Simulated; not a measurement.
# BGeH3F2 at 2 levels of theory: results, times and hardware

BGeH3F2 has 7 atoms, and is taken here as neutral and with spin multiplicity 1. A run at the r²SCAN-D4/def2-SVP level (89 basis functions) took 1.6 s, on 2 threads of an AMD EPYC 7R43 (Zen 3). Every run below took under ten seconds.

Neighbour distances: Ge–F 2.11 Å, B–F 1.51 Å, Ge–H 1.64 Å, B–H 1.17 to 1.18 Å. Single points, run with an electronic-structure code. Hardware for each run: 2 threads of an AMD EPYC 7R43 (Zen 3).
- r²SCAN-D4 (def2-SVP, 89 functions; no search from other starts): 1.6 s; energy −2302.84143 hartree, HOMO–LUMO gap 3.48 eV
- HF (STO-3G, 36 functions): 0.20 s; energy −2273.99740 hartree

No cost ratio is given, since the runs differ in settings.

The r²SCAN-D4/def2-SVP run was launched with `dft run input.yaml --threads 2 --pin off --max-ram 4350MiB --events-out events.jsonl --progress --plain --runs-dir runs`.

Each time is the wall time of a single run on a host shared with other jobs, which makes it rough. The times of the program are those of a development build of December 2026. Unless noted, its times include a search for a lower state from other starts. The results hold for the settings shown, and need not be converged.
